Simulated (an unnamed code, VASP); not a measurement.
# How long does PBE0 take for LiSn16Se16?

The system is a supercell of composition LiSn16Se16 with a charge of +1 per cell. A run at the PBE0 level (33 atoms, 1×1×1 k mesh) needed 5.2 min in VASP, with 4 MPI ranks on an AMD EPYC 9R14 (Zen 4).

Cell: 33 atoms, edges of 11.812, 8.416 and 9.117 Å, angles of 90°, 27.46 Å³ per atom. Single points with forces, run with the unnamed code. Settings: no spin polarisation.
- LDA (plane waves to 420 eV with PAW (an earlier set); 1×1×1 shifted mesh) on 8 threads of an AMD EPYC 9R45 (Zen 5): gap 1.60 eV, largest force 0.204 eV/Å
- PBE (plane waves to 420 eV with PAW (an earlier set); 2×2×2 shifted mesh) on 8 threads of an AMD EPYC 9R45 (Zen 5): gap 1.06 eV, largest force 0.297 eV/Å
- r²SCAN (plane waves to 500 eV with PAW (an earlier set); 1×1×1 shifted mesh) on 8 threads of an AMD EPYC 9R45 (Zen 5): gap 1.93 eV, largest force 0.254 eV/Å
- r²SCAN (plane waves to 500 eV with PAW (an earlier set); 1×1×1 shifted mesh) on one NVIDIA H100 GPU and 2 threads of an AMD EPYC 7R13 (Zen 3): gap 1.93 eV, largest force 0.254 eV/Å

No ratio to PBE is drawn for r²SCAN (CPU) or r²SCAN (GPU), since the runs differ in hardware or settings.

Cell: 33 atoms, edges of 11.812, 8.416 and 9.117 Å, angles of 90°, 27.46 Å³ per atom. Its atoms' positions may differ from those above. Single points with forces and stress, computed with VASP 6.6.1. Settings: plane waves to 650 eV with PAW (Li_sv, Se, Sn_d); a 1×1×1 k mesh; no spin polarisation.
- PBE0 (PRECFOCK = Fast): 5.2 min with 4 MPI ranks on an AMD EPYC 9R14 (Zen 4); largest force 0.366 eV/Å
- PBE0 (PRECFOCK = Fast; also fields on a grid): 5.0 min on one NVIDIA H100 GPU and 4 MPI ranks on an AMD EPYC 7R13 (Zen 3); largest force 0.366 eV/Å

No ratio is drawn from the two times, since the runs differ in hardware and settings. The times of PBE0 (CPU) and PBE0 (GPU) include a first step with PBE, which took 61 s and 89 s.

Each step of the PBE0 (CPU) run was launched with `mpirun -np 4 vasp_gam > vasp.out`.

Times are wall-clock times, each measured once on a host shared with other jobs, which makes it rough. Other jobs may have used the GPU too. Gaps lie between the cell's highest filled and lowest empty level on the k mesh. The 1×1×1 mesh is coarse, and a denser one would cost more. Results belong to these settings; their convergence is not shown here.
